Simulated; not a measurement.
# Timings for C5H9Br: PBE, CCSD(T) and more

C5H9Br has 15 atoms, and is taken here with a charge of +1 and with spin multiplicity 2. A run at the CCSD(T)/def2-TZVPP level (329 basis functions) finished in 70 s, on one NVIDIA H100 GPU and 2 threads of an AMD EPYC 7R13 (Zen 3).

Neighbour distances: C–Br 1.95 Å, C–C 1.52 to 1.55 Å, C–H 1.09 Å. Single points, run with an electronic-structure code. Settings: unrestricted. Each run used one NVIDIA H100 GPU and 2 threads of an AMD EPYC 7R13 (Zen 3).

| Method | Basis | Energy (hartree) | Correlation energy (hartree) | Wall time | Notes |
| --- | --- | --- | --- | --- | --- |
| PBE-D4 | def2-TZVPP (329 functions) | −2769.18397 | – | 15 s |  |
| r²SCAN-D4 | def2-TZVPP (329 functions) | −2769.69367 | – | 13 s |  |
| B3LYP-D4 | def2-TZVPP (329 functions) | −2769.87611 | – | 8.5 s |  |
| PBE0-D4 | def2-TZVPP (329 functions) | −2769.29762 | – | 8.5 s |  |
| ωB97M-V | def2-TZVPP (329 functions) | −2769.57014 | – | 14 s |  |
| B2PLYP | def2-TZVPP (329 functions) | −2769.24834 | – | 13 s | 14 frozen orbitals |
| MP2 | def2-QZVPP (644 functions) | −2768.25688 | −1.46051 | 24 s | 14 frozen orbitals |
| CCSD(T) | def2-TZVPP (329 functions) | −2767.93538 | −1.19734 | 70 s | 14 frozen orbitals |

No ratio to PBE-D4/def2-TZVPP is drawn for the higher levels, because of different settings or searches for a lower state.

The CCSD(T)/def2-TZVPP run was launched with `dft run in.yaml --threads 2 --pin off --events-out ev --progress --plain --max-ram 32768MiB --backend cuda --devices 0, --max-vram 18GiB`.

Each time is the wall time of a single run on a host shared with other jobs, which makes it rough. Other jobs may have used the GPU too. The times of the program are those of a development build of December 2026. Unless noted, its times include a search for a lower state from other starts. The results hold for the settings shown, and need not be converged.
